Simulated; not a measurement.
# How long does r²SCAN take for C4H5F2NS?

C4H5F2NS (SMILES CC(F)(C#N)SCF) has 13 atoms, and is taken here as neutral and with spin multiplicity 1. A run at the r²SCAN-D4/def2-SVP level (141 basis functions) took 1.8 s, on 4 threads of an Arm Neoverse V1. Every run below took under ten seconds.

Neighbour distances include: C–S 1.81 to 1.86 Å, C–F 1.36 to 1.38 Å, C–N 1.14 Å, C–C 1.45 to 1.52 Å. Single points, run with an electronic-structure code. Each run used 4 threads of an Arm Neoverse V1.
- r²SCAN-D4 (def2-SVP, 141 functions; no search from other starts): 1.8 s; energy −807.35112 hartree
- HF (STO-3G, 49 functions): 0.20 s; energy −795.49845 hartree

No ratio is drawn from the two times, since the runs differ in settings.

The r²SCAN-D4/def2-SVP run was launched with `dft run input.yaml --threads 4 --pin off --max-ram 7830MiB --events-out events.jsonl --progress --plain --runs-dir runs`.

Each time is the wall time of a single run on a shared host, where other jobs can slow it. The times of the program are those of a development build of December 2026. Unless noted, its times include a search for a lower state from other starts. The results hold for the settings shown, and need not be converged.
